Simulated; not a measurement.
# What r²SCAN and PBE0 cost for ZrNH4OClF2

ZrNH4OClF2 has 10 atoms, and is taken here as neutral and with spin multiplicity 1. A geometry optimisation at the PBE0-D4/def2-SVP level (125 basis functions) took 12 s, on 4 threads of an AMD EPYC 9R45 (Zen 5). Every run below took under five minutes.

Neighbour distances at the start include: Zr–Cl 2.49 Å, Zr–F 1.89 to 1.91 Å, Zr–N 1.99 Å, O–H 0.96 to 0.99 Å. No bond of normal length joins ZrNH2ClF2 and H2O, which come within 2.41 Å. Geometry optimisation, run with an electronic-structure code. Settings: def2-SVP (125 functions); core potential. PBE0-D4 took 12 s on 4 threads of an AMD EPYC 9R45 (Zen 5). Result: energy −838.75035 hartree, dipole 4.43 D.

Neighbour distances at the start include: Zr–Cl 2.49 Å, Zr–F 1.90 to 1.91 Å, Zr–N 2.00 Å, O–H 0.97 to 0.99 Å. No bond of normal length joins ZrNH2ClF2 and H2O, which come within 2.57 Å. Geometry optimisation, run with an electronic-structure code. Settings: def2-SVP (125 functions); core potential. r²SCAN-D4 took 72 s on 4 threads of an Arm Neoverse N1. Result: energy −839.09061 hartree, dipole 1.89 D.

The PBE0-D4 run was launched with `dft run input.yaml --threads 4 --pin off --max-ram 5120MiB --backend cpu --events-out ev --progress --plain --runs-dir out`.

Times are wall-clock times, each measured once on a host shared with other jobs, which makes it rough. The times of the program are those of a development build of December 2026. Unless noted, its times include a search for a lower state from other starts. The results hold for the settings shown, and need not be converged.
